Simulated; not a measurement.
# C7H6Se at 3 levels of theory: results, times and hardware

C7H6Se (SMILES CC#Cc1ccc[se]1) has 14 atoms, and is taken here as neutral and with spin multiplicity 1. A run at the CCSD(T)/def2-SVP level (160 basis functions) took 73 s, on 4 threads of an Arm Neoverse V1. Every run below took under five minutes.

Neighbour distances: C–Se 1.87 to 1.90 Å, C–C 1.22 to 1.46 Å, C–H 1.09 to 1.10 Å. Single points, run with an electronic-structure code. Each one ran with 4 threads of an Arm Neoverse V1.

| Method | Basis | Energy (hartree) | Correlation energy (hartree) | Wall time | Notes |
| --- | --- | --- | --- | --- | --- |
| MP2 | def2-TZVPP (349 functions) | −2669.80646 | −1.37983 | 15 s | 16 frozen orbitals |
| CCSD(T) | def2-SVP (160 functions) | −2669.07217 | −1.23867 | 73 s | 16 frozen orbitals |

No ratio is drawn from the two times, since the runs differ in settings.

Another geometry was used too. Neighbour distances: C–Se 1.86 to 1.89 Å, C–C 1.21 to 1.44 Å, C–H 1.08 to 1.09 Å. Single point, computed with an electronic-structure code. Settings: def2-SVP (160 functions); no search from other starts. r²SCAN-D4 took 2.4 s on 4 threads of an Arm Neoverse V1. Result: energy −2671.17939 hartree.

The CCSD(T)/def2-SVP run was launched with `dft run input.yaml --threads 4 --pin off --max-ram 7830MiB --events-out events.jsonl --progress --plain --runs-dir runs`.

Each time is the wall time of a single run on a shared host, where other jobs can slow it. The program was a development build of December 2026, and later builds may differ in speed. Unless noted, its times include a search for a lower state from other starts. The results hold for the settings shown, and need not be converged.
